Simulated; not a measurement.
# How long does r²SCAN take for CFSiSn?

CFSiSn (SMILES F[C]=[Si]=[Sn]) has 4 atoms, and is taken here as neutral and with spin multiplicity 2. A run at the r²SCAN-D4/def2-SVP level (72 basis functions) needed 7.8 s, on 1 thread of an Intel Xeon at 2.5 GHz (Skylake/Cascade Lake). Every run below took under a minute.

Neighbour distances: Sn–Si 2.44 Å, Si–C 1.74 Å, C–F 1.35 Å. Single points, computed with an electronic-structure code. Settings: unrestricted. Hardware for each run: 1 thread of an Intel Xeon at 2.5 GHz (Skylake/Cascade Lake).
- r²SCAN-D4 (def2-SVP, 72 functions; no search from other starts; core potential): 7.8 s; energy −641.38427 hartree
- HF (STO-3G, 46 functions): 19 s; energy −6384.16552 hartree

No ratio is drawn from the two times, since the runs differ in settings. ⟨S²⟩ of the unrestricted determinant reaches 2.31, against 0.75 for a pure spin state.

The r²SCAN-D4/def2-SVP run was launched with `dft run input.yaml --threads 1 --pin off --max-ram 2610MiB --events-out events.jsonl --progress --plain --runs-dir runs`.

Times are wall-clock times, each measured once on a host shared with other jobs, which makes it rough. The program was a development build of December 2026, and later builds may differ in speed. Unless noted, its times include a search for a lower state from other starts. The results hold for the settings shown, and need not be converged.
